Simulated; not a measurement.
Timings for C2H5NSSi: LDA and B2PLYP

C2H5NSSi (SMILES [SiH3]N=C=CS) has 10 atoms, and is taken here as neutral and with spin multiplicity 3, which need not be its ground state. A run at the B2PLYP/def2-TZVPP level (247 basis functions) took 31 s, on 4 threads of an Arm Neoverse V1.

Neighbour distances include: C–S 1.81 Å, Si–N 1.86 Å, C–N 0.98 Å, C–C 1.38 Å. The geometry need not be a minimum. Single point, computed with an electronic-structure code. Settings: def2-TZVPP (247 functions); unrestricted. B2PLYP (13 frozen orbitals) took 31 s on 4 threads of an Arm Neoverse V1. Result: energy −821.03349 hartree.

Another geometry was used too. Neighbour distances include: C–S 1.71 Å, Si–N 1.77 Å, C–N 1.13 Å, C–C 1.38 Å. The geometry need not be a minimum. Single point, computed with an electronic-structure code. Settings: def2-SVPD (151 functions); unrestricted. LDA took 6.5 s on 4 threads of an Arm Neoverse V1. Result: energy −817.45322 hartree.

The B2PLYP/def2-TZVPP run was launched with:
    dft run in.yaml --threads 4 --pin off --events-out ev --progress --plain --max-ram 10444MiB

Times are wall-clock times, each measured once on a shared host, where other jobs can slow it. The times of the program are those of a development build of December 2026. Unless noted, its times include a search for a lower state from other starts. Results belong to these settings; their convergence is not shown here.
